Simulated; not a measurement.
# C2H6K2: results and run times by method

C2H6K2 has 10 atoms, and is taken here with a charge of +1 and with spin multiplicity 2. A run at the PBE0-D4/def2-TZVP level (164 basis functions) finished in 8.0 s, on 2 threads of an Arm Neoverse V1, building on an earlier run.

Neighbour distances: K–K 3.44 Å, K–C 2.81 to 2.86 Å, C–H 1.11 to 1.12 Å. Single points, computed with an electronic-structure code. Settings: def2-TZVP (164 functions); unrestricted; no search from other starts; started from an earlier run. Hardware for each run: 2 threads of an Arm Neoverse V1.
- PBE-D4: 6.0 s; energy −1278.89325 hartree
- r²SCAN-D4: 15 s; energy −1279.32171 hartree
- PBE0-D4: 8.0 s; energy −1278.99474 hartree

No ratio to PBE-D4 is drawn for r²SCAN-D4 or PBE0-D4, because of a start from an earlier run.

The PBE0-D4 run was launched with `dft run in.yaml --threads 2 --pin off --events-out ev --progress --plain --max-ram 4352MiB`.

Times are wall-clock times, each measured once on a host shared with other jobs, which makes it rough. The times of the program are those of a development build of December 2026. The results hold for the settings shown, and need not be converged.
